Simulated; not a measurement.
# C5H7F3Si: results and run times by method

C5H7F3Si (SMILES C#C[Si](C)(C)C(F)(F)F) has 16 atoms, and is taken here as neutral and with spin multiplicity 1. A run at the CCSD(T)/def2-SVP level (165 basis functions) needed 6.1 min, on 2 threads of an AMD EPYC (Zen 3).

Neighbour distances: Si–C 1.84 to 1.94 Å, C–F 1.36 to 1.37 Å, C–C 1.23 Å, C–H 1.08 to 1.11 Å. Single points, run with an electronic-structure code. Each one ran with 2 threads of an AMD EPYC (Zen 3).

| Method | Basis | Energy (hartree) | Correlation energy (hartree) | Wall time | Notes |
| --- | --- | --- | --- | --- | --- |
| MP2 | def2-TZVPP (388 functions) | −782.53666 | −1.67451 | 97 s | 13 frozen orbitals |
| CCSD(T) | def2-SVP (165 functions) | −781.57668 | −1.41211 | 6.1 min | 13 frozen orbitals |

No cost ratio is given, since the runs differ in settings.

Another geometry was used too. Neighbour distances: Si–C 1.85 to 1.96 Å, C–F 1.35 Å, C–C 1.20 Å, C–H 1.05 to 1.09 Å. Single point, computed with an electronic-structure code. Settings: def2-SVP (165 functions); no search from other starts. r²SCAN-D4 took 11 s on 2 threads of an AMD EPYC (Zen 3). Result: energy −783.00610 hartree, HOMO–LUMO gap 6.38 eV.

The CCSD(T)/def2-SVP run was launched with `dft run input.yaml --threads 2 --pin off --max-ram 5220MiB --events-out events.jsonl --progress --plain --runs-dir runs`.

Each time is the wall time of a single run on a shared host, where other jobs can slow it. The times of the program are those of a development build of December 2026. Unless noted, its times include a search for a lower state from other starts. The results hold for the settings shown, and need not be converged.
